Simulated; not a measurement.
# How long does PBE0 take for CH4AlIn?

CH4AlIn has 7 atoms, and is taken here as neutral and with spin multiplicity 1. A geometry optimisation at the PBE0-D4/def2-TZVP level (142 basis functions) needed 48 s, on 2 threads of an Arm Neoverse V1.

Neighbour distances at the start include: In–Al 2.89 Å, Al–C 1.90 Å, In–H 1.99 Å, Al–H 1.60 Å. Geometry optimisations, run with an electronic-structure code. Settings: core potential.
- PBE-D4 (def2-SVP, 78 functions): 34 s on 1 thread of an Arm Neoverse V1; energy −472.70097 hartree, dipole 0.72 D
- B3LYP (def2-SVP, 78 functions): 24 s on 1 thread of an Intel Xeon 6975P-C (Granite Rapids); energy −472.98133 hartree, dipole 0.82 D
- PBE0-D4 (def2-TZVP, 142 functions): 48 s on 2 threads of an Arm Neoverse V1; energy −472.86372 hartree, dipole 0.70 D

No ratio to PBE-D4/def2-SVP is drawn for B3LYP/def2-SVP or PBE0-D4/def2-TZVP, since the runs differ in hardware and settings.

The PBE0-D4/def2-TZVP run was launched with `dft run in.yaml --threads 2 --pin off --events-out ev --progress --plain --max-ram 4352MiB`.

Each time is the wall time of a single run on a host shared with other jobs, which makes it rough. The program was a development build of December 2026, and later builds may differ in speed. Unless noted, its times include a search for a lower state from other starts. Results belong to these settings; their convergence is not shown here.
